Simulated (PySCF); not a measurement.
# How long does PBE0 take for C4H8OSi2?

C4H8OSi2 (SMILES O[SiH]1C=C[SiH2]C=C1) has 15 atoms, and is taken here as neutral and with spin multiplicity 1. An NMR calculation at the PBE0/pcSseg-1 level (173 basis functions) took 19 s in PySCF, on 1 thread of an Arm Neoverse V2. Every run below took under a minute.

Neighbour distances include: Si–O 1.67 Å, Si–C 1.87 Å, C–C 1.35 Å, Si–H 1.49 to 1.50 Å. NMR calculations, computed with PySCF 2.14.0 (with in-house routines). Settings: pcSseg-1 (173 functions); density fitting. Each one ran with 1 thread of an Arm Neoverse V2.

| Method | Mean C shielding (ppm) | Mean H shielding (ppm) | HOMO–LUMO gap (eV) | Wall time | Notes |
| --- | --- | --- | --- | --- | --- |
| PBE | 24.5 | 25.70 | 4.30 | 27 s |  |
| PBE0 | 26.1 | 25.61 | 6.51 | 19 s | continuum solvent, water |

No ratio is drawn from the two times, since the runs differ in settings.

Times are wall-clock times, each measured once on a host shared with other jobs, which makes it rough. The results hold for the settings shown, and need not be converged.
